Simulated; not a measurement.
# The cost of calculations on GeCl

GeCl has 2 atoms, and is taken here with a charge of +1 and with spin multiplicity 5, which need not be its ground state. A run at the CCSDTQ/cc-pVDZ level (45 basis functions) needed 37 s, on one NVIDIA H100 GPU and 2 threads of an AMD EPYC 7R13 (Zen 3). Every run below took under five minutes.

Neighbour distances: Ge–Cl 2.12 Å. Single points, run with an electronic-structure code. Settings: unrestricted.

| Method | Basis | Energy (hartree) | Correlation energy (hartree) | Wall time | Hardware | Notes |
| --- | --- | --- | --- | --- | --- | --- |
| BLYP | cc-pVTZ (77 functions) | −2536.72556 | – | 2.6 s | 1 thread, Arm Neoverse V1 |  |
| PBE | cc-pVTZ (77 functions) | −2536.16792 | – | 2.6 s | 1 thread, Arm Neoverse V1 |  |
| B97M-V | cc-pVTZ (77 functions) | −2536.14916 | – | 11 s | 1 thread, Arm Neoverse V1 |  |
| r²SCAN | cc-pVTZ (77 functions) | −2536.63862 | – | 7.0 s | 1 thread, Arm Neoverse V1 |  |
| HF | cc-pVTZ (77 functions) | −2534.44852 | – | 1.1 s | 1 thread, Arm Neoverse V1 |  |
| B3LYP | cc-pVTZ (77 functions) | −2536.72549 | – | 2.7 s | 1 thread, Arm Neoverse V1 |  |
| PBE0 | cc-pVTZ (77 functions) | −2536.26518 | – | 3.0 s | 1 thread, Arm Neoverse V1 |  |
| ωB97M-V | cc-pVTZ (77 functions) | −2536.53650 | – | 11 s | 1 thread, Arm Neoverse V1 |  |
| B2PLYP | cc-pVTZ (77 functions) | −2536.13543 | – | 3.5 s | 1 thread, Arm Neoverse V1 | 19 frozen orbitals |
| MP2 | 6-31G (42 functions) | −2534.19207 | −0.18762 | 0.75 s | 1 thread, Arm Neoverse V1 | 14 frozen orbitals; no search from other starts |
| RPA@PBE | cc-pVTZ (77 functions) | −2534.78596 | −0.37395 | 3.6 s | 1 thread, Arm Neoverse V1 | 19 frozen orbitals |
| CCSD(T) | cc-pVTZ (77 functions) | −2534.66883 | −0.22031 | 7.0 s | 1 thread, Arm Neoverse V1 | 19 frozen orbitals |
| CCSDT(Q) | cc-pVTZ (77 functions) | −2534.67019 | −0.22167 | 85 s | 1 thread, Arm Neoverse V1 | 19 frozen orbitals |
| CCSDTQ | cc-pVDZ (45 functions) | −2534.51392 | −0.15953 | 37 s | 1 × NVIDIA H100 + 2 threads, AMD EPYC 7R13 (Zen 3) | 19 frozen orbitals |

No ratio to PBE/cc-pVTZ is drawn for the higher levels, because of different hardware or settings or searches for a lower state. CCSDT(Q)/cc-pVTZ lies 1.36 millihartree below CCSD(T)/cc-pVTZ.

The CCSDTQ/cc-pVDZ run was launched with `dft run in.yaml --threads 2 --pin off --events-out ev --progress --plain --max-ram 24576MiB --backend cuda --devices 0, --max-vram 18GiB`.

Each time is the wall time of a single run on a shared host, where other jobs can slow it. Other jobs may have used the GPU too. The times of the program are those of a development build of December 2026. Unless noted, its times include a search for a lower state from other starts. Results belong to these settings; their convergence is not shown here.
